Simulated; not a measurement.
CH5B2F at 12 levels of theory: results, times and hardware

CH5B2F (SMILES BB(C)F) has 9 atoms, and is taken here as neutral and with spin multiplicity 1. A run at the CCSD(T)/def2-TZVPP level (194 basis functions) needed 40 s, on 2 threads of an AMD EPYC 7B13 (Zen 3). Every run below took under a minute.

Neighbour distances include: B–F 1.34 Å, B–C 1.57 Å, B–B 1.68 Å, C–H 1.09 to 1.10 Å. Single points, run with an electronic-structure code. Hardware for each run: 2 threads of an AMD EPYC 7B13 (Zen 3).

Method        Basis                        Energy (hartree)  Correlation energy (hartree)  HOMO–LUMO gap (eV)  Dipole (D)  Wall time  Notes
BLYP-D4       def2-TZVPP (194 functions)   −190.69961        –                             3.69                –           1.6 s
revPBE-D4     def2-TZVPP (194 functions)   −190.70039        –                             3.68                –           1.7 s
B97M-V        def2-TZVPP (194 functions)   −190.73977        –                             4.27                –           5.5 s
r²SCAN-D4     def2-TZVPP (194 functions)   −190.64603        –                             4.28                1.15        3.0 s      also forces
HF            def2-mTZVPP (106 functions)  −189.68599        –                             –                   1.29        3.3 s      also forces
CAM-B3LYP-D4  def2-TZVPP (194 functions)   −190.67468        –                             8.63                –           2.3 s
HSE06-D4      def2-TZVPP (194 functions)   −190.52074        –                             5.27                –           2.2 s
PBE0-D4       def2-TZVPP (194 functions)   −190.53170        –                             6.06                –           2.0 s
B2PLYP        def2-TZVPP (194 functions)   −190.60525        –                             –                   –           3.6 s      4 frozen orbitals
MP2           def2-QZVPP (378 functions)   −190.36752        −0.66624                      –                   –           14 s       4 frozen orbitals
RPA@PBE       def2-TZVPP (194 functions)   −190.69550        −1.04334                      –                   –           3.5 s      4 frozen orbitals
CCSD(T)       def2-TZVPP (194 functions)   −190.37055        −0.67799                      –                   –           40 s       4 frozen orbitals

On like hardware and at like settings, B2PLYP/def2-TZVPP took about 2.3 times as long as BLYP-D4/def2-TZVPP, RPA@PBE/def2-TZVPP about 2.2 times and CCSD(T)/def2-TZVPP about 26 times. No ratio to BLYP-D4/def2-TZVPP is drawn for r²SCAN-D4/def2-TZVPP or MP2/def2-QZVPP, since the runs differ in settings.

The CCSD(T)/def2-TZVPP run was launched with:
    dft run in.yaml --threads 2 --pin off --events-out ev --progress --plain --max-ram 4352MiB

Each time is the wall time of a single run on a host shared with other jobs, which makes it rough. The times of the program are those of a development build of December 2026. Unless noted, its times include a search for a lower state from other starts. Results belong to these settings; their convergence is not shown here.
